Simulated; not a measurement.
# How long does PBE0 take for CH3GeI3?

CH3GeI3 has 8 atoms, and is taken here with a charge of +1 and with spin multiplicity 2. A run at the PBE0-D4/def2-TZVP level (247 basis functions) needed 2.0 min, on 4 threads of an AMD EPYC.

Neighbour distances: Ge–I 2.54 Å, Ge–C 1.96 Å, C–H 1.11 Å. Single points, run with an electronic-structure code. Settings: def2-TZVP (247 functions); unrestricted; no search from other starts; core potential. Hardware for each run: 4 threads of an AMD EPYC.

| Method | Energy (hartree) | Wall time | Notes |
| --- | --- | --- | --- |
| PBE-D4 | −3009.48299 | 25 s | started from an earlier run |
| PBE0-D4 | −3009.60343 | 2.0 min |  |

No cost ratio is given, since the runs differ in settings.

The PBE0-D4 run was launched with `dft run in.yaml --threads 4 --pin off --events-out ev --progress --plain --max-ram 4787MiB`.

Each time is the wall time of a single run on a host shared with other jobs, which makes it rough. The program was a development build of December 2026, and later builds may differ in speed. The results hold for the settings shown, and need not be converged.
